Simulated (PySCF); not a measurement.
BHSBrCl: results and run times by method

BHSBrCl (SMILES SB(Cl)Br) has 5 atoms, and is taken here as neutral and with spin multiplicity 1. A run at the PBE0/def2-SVPD level (123 basis functions) finished in 82 s in PySCF, on 1 thread of an Intel Xeon at 2.5 GHz (Skylake/Cascade Lake). Every run below took under five minutes.

Neighbour distances: B–Br 1.91 Å, B–Cl 1.74 Å, B–S 1.78 Å, S–H 1.34 Å. Single points with forces, run with PySCF 2.14.0. Each run used 1 thread of an Intel Xeon at 2.5 GHz (Skylake/Cascade Lake).

Method  Basis                        Energy (hartree)  HOMO–LUMO gap (eV)  Dipole (D)  Wall time  Notes
PBE     aug-cc-pVDZ (122 functions)  −3457.30922       4.76                1.15        1.9 min
r²SCAN  pcseg-1 (82 functions)       −3457.67341       5.40                1.45        91 s
HF      def2-SVP (87 functions)      −3454.21991       13.51               1.23        17 s
B3LYP   6-31G* (90 functions)        −3457.82539       6.48                1.31        66 s       Cartesian functions
M06-2X  aug-cc-pVDZ (122 functions)  −3458.09248       8.73                1.22        2.4 min
PBE0    def2-SVPD (123 functions)    −3456.90421       6.77                1.21        82 s

With matching settings and hardware, M06-2X/aug-cc-pVDZ took about 1.2 times as long as PBE/aug-cc-pVDZ. No ratio to PBE/aug-cc-pVDZ is drawn for r²SCAN/pcseg-1, B3LYP/6-31G* or PBE0/def2-SVPD, since the runs differ in settings.

The PBE0/def2-SVPD run was launched with:
    OMP_NUM_THREADS=1 python input.py

Times are wall-clock times, each measured once on a shared host, where other jobs can slow it. Results belong to these settings; their convergence is not shown here.
